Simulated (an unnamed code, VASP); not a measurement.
# How long does r²SCAN take for NbOs?

The system is a crystal of composition NbOs. A run at the r²SCAN level (2 atoms, 9×9×8 k mesh) took 2.8 min in VASP, with 1 MPI rank on an Intel Xeon Platinum 8488C (Sapphire Rapids).

Starting cell: 2 atoms, space group P-6m2, edges of 2.838, 2.838 and 4.581 Å, angles of 90°, 90° and 120°, 15.98 Å³ per atom. Relaxation of cell and atoms, run with the unnamed code. Settings: plane waves to 420 eV with PAW; a 24×24×12 k mesh; no spin polarisation; PBE. Result: relaxed volume 16.05 Å³/atom, no gap.

Another cell: 2 atoms, space group P-6m2, edges of 3.081, 3.081 and 3.023 Å, angles of 90°, 90° and 60°, 12.43 Å³ per atom. Single point with forces and stress, run with VASP 6.6.1. Settings: plane waves to 660 eV with PAW (Nb_sv, Os); a 9×9×8 k mesh; no spin polarisation. r²SCAN took 2.8 min with 1 MPI rank on an Intel Xeon Platinum 8488C (Sapphire Rapids). Result: no gap, pressure 177.3 GPa.

The time of r²SCAN includes a first step with PBE, which took 38 s.

Each step of the r²SCAN run was launched with `mpirun -np 1 vasp_std > vasp.out`.

Each time is the wall time of a single run on a shared host, where other jobs can slow it. Results belong to these settings; their convergence is not shown here.
